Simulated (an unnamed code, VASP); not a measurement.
# How long does HSE06 take for Ba8Ti7O24?

The system is a supercell of composition Ba8Ti7O24 with a charge of −4 per cell. A run at the HSE06 level (39 atoms, 1×1×1 shifted k mesh) needed 7.3 s in the unnamed code, on one NVIDIA GB200 GPU and 8 threads of an Arm Neoverse V2.

Cell: 39 atoms, edges of 7.940 Å, angles of 90°, 12.84 Å³ per atom. Single point with forces, populations and analysis of states, run with the unnamed code. Settings: plane waves to 420 eV with PAW; a 1×1×1 shifted k mesh; no spin polarisation; symmetry off. HSE06 took 7.3 s on one NVIDIA GB200 GPU and 8 threads of an Arm Neoverse V2. Result: gap 3.98 eV, largest force 0.489 eV/Å.

Another structure of this composition: 39 atoms, edges of 7.969, 7.969 and 8.411 Å, angles of 90°, 13.70 Å³ per atom. Single point with forces and stress, run with VASP 6.6.1. Settings: plane waves to 520 eV with PAW (Ba_sv, O, Ti_sv); a 1×1×1 k mesh; no spin polarisation; PBE with 1 MPI rank on an Intel Xeon. Result: largest force 0.166 eV/Å.

The HSE06 run was launched with `dft run in.yaml --threads 8 --pin off --max-ram 118750MiB --runs-dir r --events-out ev --progress --plain --backend cuda --devices 0, --max-vram 170GiB`.

Times are wall-clock times, each measured once on a host shared with other jobs, which makes it rough. Other jobs may have used the GPU too. The unnamed code was a development build of December 2026, and later builds may differ in speed. Gaps lie between the cell's highest filled and lowest empty level on the k mesh. The 1×1×1 mesh is coarse, and a denser one would cost more. Results belong to these settings; their convergence is not shown here.
